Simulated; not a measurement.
# C4H10ClIn: results and run times by method

C4H10ClIn has 16 atoms, and is taken here as neutral and with spin multiplicity 1. A run at the CCSD(T)/def2-TZVP level (258 basis functions) needed 2.3 min, on 8 threads of an Intel Xeon Platinum 8488C (Sapphire Rapids). Every run below took under five minutes.

Neighbour distances: In–Cl 2.39 Å, In–C 2.17 Å, C–C 1.52 Å, C–H 1.10 Å. Single points, run with an electronic-structure code. Settings: core potential. Hardware for each run: 8 threads of an Intel Xeon Platinum 8488C (Sapphire Rapids).

| Method | Basis | Energy (hartree) | Dipole (D) | Wall time | Notes |
| --- | --- | --- | --- | --- | --- |
| LDA | def2-TZVPP | −805.57561 | 3.68 | 1.7 s | also forces |
| PBE-D4 | def2-TZVPP | −808.49655 | 3.69 | 3.1 s | also forces |
| B97M-V | def2-TZVPP | −808.78837 | 3.78 | 6.5 s | also forces |
| r²SCAN-D4 | def2-TZVPP | −808.84448 | 3.82 | 3.6 s | also forces |
| B3LYP-D4 | def2-TZVPP | −809.01505 | 3.82 | 5.5 s | also forces |
| PBE0-D4 | def2-TZVPP | −808.56216 | 3.85 | 5.2 s | also forces |
| ωB97M-V | def2-TZVPP | −808.72666 | 3.82 | 8.1 s | also forces |
| B2PLYP | def2-TZVPP | −808.40082 | – | 5.5 s |  |
| MP2 | def2-TZVPP | −807.31008 | – | 4.1 s |  |
| CCSD(T) | def2-TZVP (258 functions) | −807.38285 | – | 2.3 min |  |

At the same numerical settings on the same kind of machine, r²SCAN-D4/def2-TZVPP took about 1.2 times as long as PBE-D4/def2-TZVPP, and ωB97M-V/def2-TZVPP about 2.6 times. No ratio to PBE-D4/def2-TZVPP is drawn for B2PLYP/def2-TZVPP, MP2/def2-TZVPP or CCSD(T)/def2-TZVP, since the runs differ in settings.

The CCSD(T)/def2-TZVP run was launched with `dft run input.yaml --threads 8 --pin off --max-ram 18432MiB --backend cpu --events-out ev --progress --plain --runs-dir out`.

Each time is the wall time of a single run on a shared host, where other jobs can slow it. The program was a development build of December 2026, and later builds may differ in speed. Unless noted, its times include a search for a lower state from other starts. The results hold for the settings shown, and need not be converged.
